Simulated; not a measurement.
# C5H5BN2 at 2 levels of theory: results, times and hardware

C5H5BN2 (SMILES Bc1nc[nH]c1C#C) has 13 atoms, and is taken here as neutral and with spin multiplicity 1. A run at the r²SCAN-D4/def2-SVP level (137 basis functions) took 2.1 s, on 2 threads of an Intel Xeon 6975P-C (Granite Rapids). Every run below took under ten seconds.

Neighbour distances include: C–N 1.29 to 1.38 Å, C–C 1.20 to 1.40 Å, B–C 1.53 Å, N–H 1.01 Å. Single points, run with an electronic-structure code. Each one ran with 2 threads of an Intel Xeon 6975P-C (Granite Rapids).
- r²SCAN-D4 (def2-SVP, 137 functions; no search from other starts): 2.1 s; energy −327.37307 hartree, HOMO–LUMO gap 3.60 eV
- HF (STO-3G, 45 functions): 0.24 s; energy −321.67189 hartree

No cost ratio is given, since the runs differ in settings.

The r²SCAN-D4/def2-SVP run was launched with `dft run input.yaml --threads 2 --pin off --max-ram 5220MiB --events-out events.jsonl --progress --plain --runs-dir runs`.

Each time is the wall time of a single run on a host shared with other jobs, which makes it rough. The program was a development build of December 2026, and later builds may differ in speed. Unless noted, its times include a search for a lower state from other starts. The results hold for the settings shown, and need not be converged.
